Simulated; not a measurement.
# TaHClF5: results and run times by method

TaHClF5 has 8 atoms, and is taken here as neutral and with spin multiplicity 1. A geometry optimisation at the BHLYP/def2-SVP level (125 basis functions) needed 42 s, on 4 threads of an Arm Neoverse V1. Every run below took under a minute.

Neighbour distances at the start: Ta–F 1.84 to 1.91 Å, Cl–H 1.33 Å. No bond of normal length joins TaF5 and HCl, which come within 2.12 Å. Geometry optimisation, run with an electronic-structure code. Settings: def2-SVP (125 functions); core potential. BHLYP took 42 s on 4 threads of an Arm Neoverse V1. Result: energy −1016.53700 hartree, dipole 2.39 D.

Neighbour distances at the start: Ta–F 1.87 to 1.91 Å, Cl–H 1.34 Å. No bond of normal length joins TaF5 and HCl, which come within 2.12 Å. Geometry optimisation, computed with an electronic-structure code. Settings: def2-SVP (125 functions); core potential. BLYP-D4 took 31 s on 4 threads of an Arm Neoverse N1. Result: energy −1016.82870 hartree, dipole 2.20 D.

The BHLYP run was launched with `dft run input.yaml --threads 4 --pin off --max-ram 5120MiB --backend cpu --events-out ev --progress --plain --runs-dir out`.

Times are wall-clock times, each measured once on a host shared with other jobs, which makes it rough. The program was a development build of December 2026, and later builds may differ in speed. Unless noted, its times include a search for a lower state from other starts. Results belong to these settings; their convergence is not shown here.
